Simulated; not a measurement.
How long does B3LYP take for Si3H7SOF?

Si3H7SOF (SMILES O[Si](F)([SiH3])S[SiH3]) has 13 atoms, and is taken here as neutral and with spin multiplicity 1. A geometry optimisation at the B3LYP/STO-3G level (53 basis functions) finished in 64 s, on 1 thread of an AMD EPYC (Zen 3).

Neighbour distances at the start include: Si–S 2.12 to 2.13 Å, Si–Si 2.33 Å, Si–F 1.60 Å, Si–O 1.59 Å. Geometry optimisations, run with an electronic-structure code.

Method  Basis                     Energy (hartree)  Dipole (D)  Wall time  Hardware
PBE-D4  def2-SVP (135 functions)  −1444.76605       0.54        40 s       2 threads, AMD EPYC 7R13 (Zen 3)
B3LYP   STO-3G (53 functions)     −1429.04996       0.69        64 s       1 thread, AMD EPYC (Zen 3)

No cost ratio is given, since the runs differ in hardware and settings.

The B3LYP/STO-3G run was launched with:
    dft run input.yaml --threads 1 --pin off --max-ram 2048MiB --backend cpu --events-out ev --progress --plain --runs-dir out

Each time is the wall time of a single run on a shared host, where other jobs can slow it. The program was a development build of December 2026, and later builds may differ in speed. Unless noted, its times include a search for a lower state from other starts. The results hold for the settings shown, and need not be converged.
